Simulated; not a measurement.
KC: results and run times by method

The system is a crystal of composition KC. A run at the HSE06 level (4 atoms, 4×4×4 k mesh) needed 4.2 min, on 1 thread of an Intel Xeon at 2.3 GHz. Every run below took under five minutes.

Cell: 4 atoms, space group Immm, edges of 5.339, 5.339 and 4.799 Å, angles of 116.7°, 116.7° and 69.1°, 26.80 Å³ per atom. Single points, run with an electronic-structure code. Settings: no spin polarisation. Each run used 1 thread of an Intel Xeon at 2.3 GHz.

Method  Basis        k mesh  Gap (eV)  Pressure (GPa)  Largest force (eV/Å)  Wall time  Notes
PBE     PAW, 420 eV  6×6×6   3.29      –               –                     14 s       started from an earlier run; also bands on a path
r²SCAN  PAW, 500 eV  6×6×6   3.52      –               –                     8.5 s      started from an earlier run; also analysis of states
HSE06   PAW, 420 eV  4×4×4   4.52      −0.8            0.813                 4.2 min    also forces, stress, bands on a path, DOS and populations

No ratio to PBE is drawn for r²SCAN or HSE06, since the runs differ in settings. The forces show that the atoms are well away from equilibrium.

The HSE06 run was launched with:
    dft run input.yaml --threads 1 --pin off --max-ram 2560MiB --backend cpu --events-out ev --progress --plain --runs-dir out

Times are wall-clock times, each measured once on a shared host, where other jobs can slow it. The program was a development build of December 2026, and later builds may differ in speed. Gaps are read on the k mesh, which can miss the band edges. Results belong to these settings; their convergence is not shown here.
